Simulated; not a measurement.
# The cost of calculations on BSi2H6

BSi2H6 has 9 atoms, and is taken here as neutral and with spin multiplicity 2. A run at the r²SCAN-D4/def2-SVP level (80 basis functions) finished in 4.5 s, on 1 thread of an Intel Xeon Platinum 8259CL (Cascade Lake). Every run below took under ten seconds.

Neighbour distances: B–Si 1.94 to 2.00 Å, Si–H 1.47 to 1.49 Å, B–H 1.20 Å. Single points, computed with an electronic-structure code. Settings: unrestricted. Each one ran with 1 thread of an Intel Xeon Platinum 8259CL (Cascade Lake).

| Method | Basis | Energy (hartree) | Wall time | Notes |
| --- | --- | --- | --- | --- |
| r²SCAN-D4 | def2-SVP (80 functions) | −607.05241 | 4.5 s | no search from other starts |
| HF | STO-3G (29 functions) | −598.96216 | 0.44 s |  |

No ratio is drawn from the two times, since the runs differ in settings.

The r²SCAN-D4/def2-SVP run was launched with `dft run input.yaml --threads 1 --pin off --max-ram 2610MiB --events-out events.jsonl --progress --plain --runs-dir runs`.

Times are wall-clock times, each measured once on a shared host, where other jobs can slow it. The program was a development build of December 2026, and later builds may differ in speed. Unless noted, its times include a search for a lower state from other starts. Results belong to these settings; their convergence is not shown here.
